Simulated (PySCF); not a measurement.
# Timings for C7H6S2: WP04 and B3LYP

C7H6S2 (SMILES Cc1csc2sccc12) has 15 atoms, and is taken here as neutral and with spin multiplicity 1. A run at the B3LYP/def2-SVP level (164 basis functions) needed 11 s in PySCF, on 1 thread of an Arm Neoverse V1. Every run below took under a minute.

Neighbour distances: C–S 1.72 to 1.74 Å, C–C 1.35 to 1.49 Å, C–H 1.07 to 1.09 Å. NMR calculation with field gradients and fields on a grid, computed with PySCF 2.14.0 (with in-house routines). Settings: pcSseg-1 (197 functions); density fitting; continuum solvent, tetrahydrofuran. WP04 took 39 s on 1 thread of an Arm Neoverse V1. Result: mean C shielding 52.3 ppm, mean H shielding 27.13 ppm, HOMO–LUMO gap 4.96 eV.

The geometry is the same as above. Single point, computed with PySCF 2.14.0 (with in-house routines). Settings: def2-SVP (164 functions); density fitting; continuum solvent, tetrahydrofuran. B3LYP took 11 s on 1 thread of an Arm Neoverse V1. Result: energy −1066.31184 hartree, HOMO–LUMO gap 5.59 eV, dipole 1.75 D.

Each time is the wall time of a single run on a host shared with other jobs, which makes it rough. The results hold for the settings shown, and need not be converged.
